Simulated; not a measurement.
# The cost of calculations on Be32CuS32

The system is a supercell of composition Be32CuS32 with a charge of +1 per cell. A run at the HSE06 level (65 atoms, 1×1×1 shifted k mesh) needed 16 s, on one NVIDIA GB300 GPU and 8 threads of an Arm Neoverse V2.

Cell: 65 atoms, edges of 9.676 Å, angles of 90°, 13.94 Å³ per atom. Single point with forces, populations and analysis of states, computed with an electronic-structure code. Settings: plane waves to 420 eV with PAW; a 1×1×1 shifted k mesh; no spin polarisation; symmetry off. HSE06 took 16 s on one NVIDIA GB300 GPU and 8 threads of an Arm Neoverse V2. Result: largest force 0.091 eV/Å.

At one k point in this cell, the results of HSE06 may be off.

Starting cell: 65 atoms, edges of 9.676 Å, angles of 90°, 13.94 Å³ per atom. Its atoms' positions may differ from those above. Relaxation of the atoms, computed with an electronic-structure code. Further output: populations. Settings: plane waves to 420 eV with PAW; a 1×1×1 shifted k mesh; no spin polarisation; symmetry off. PBEsol took 4.6 s on one NVIDIA GB300 GPU and 8 threads of an Arm Neoverse V2. Result: gap 3.15 eV.

The HSE06 run was launched with `dft run in.yaml --threads 8 --pin off --max-ram 118750MiB --runs-dir r --events-out ev --progress --plain --backend cuda --devices 0,`.

Each time is the wall time of a single run on a shared host, where other jobs can slow it. Other jobs may have used the GPU too. The program was a development build of December 2026, and later builds may differ in speed. Gaps lie between the cell's highest filled and lowest empty level on the k mesh. Results belong to these settings; their convergence is not shown here.
